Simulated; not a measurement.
Timings for Si3S4: LDA, CCSD(T) and more

Si3S4 has 7 atoms, and is taken here as neutral and with spin multiplicity 1. A run at the CCSD(T)/def2-SVP level (126 basis functions) finished in 8.5 s, on 4 threads of an Arm Neoverse V2, building on an earlier run. Every run below took under a minute.

Neighbour distances: Si–S 1.96 to 2.19 Å, Si–Si 2.42 Å. Single points, computed with an electronic-structure code. Settings: no search from other starts. Each run used 4 threads of an Arm Neoverse V2.

Method     Basis                      Energy (hartree)  Correlation energy (hartree)  HOMO–LUMO gap (eV)  Wall time  Notes
LDA        def2-TZVP (259 functions)  −2452.58566       –                             1.06                1.9 s      started from an earlier run
BLYP-D4    def2-TZVP (259 functions)  −2461.51883       –                             1.09                3.3 s      started from an earlier run
B97M-V     def2-TZVP (259 functions)  −2460.84887       –                             1.39                14 s       started from an earlier run
r²SCAN-D4  def2-TZVP (259 functions)  −2461.29597       –                             1.27                8.5 s      started from an earlier run
HF         STO-3G (63 functions)      −2429.54268       –                             8.75                0.30 s
PBE0-D4    def2-TZVP (259 functions)  −2460.57303       –                             2.72                9.0 s      started from an earlier run
MP2        def2-TZVP (259 functions)  −2458.08936       −0.96817                      –                   6.5 s      35 frozen orbitals; started from an earlier run
CCSD(T)    def2-SVP (126 functions)   −2457.10147       −0.84471                      –                   8.5 s      35 frozen orbitals; started from an earlier run

No ratio to LDA/def2-TZVP is drawn for the higher levels, because of different settings or a start from an earlier run.

The CCSD(T)/def2-SVP run was launched with:
    dft run in.yaml --threads 4 --pin off --events-out ev --progress --plain --max-ram 4787MiB

Each time is the wall time of a single run on a shared host, where other jobs can slow it. The program was a development build of December 2026, and later builds may differ in speed. The results hold for the settings shown, and need not be converged.
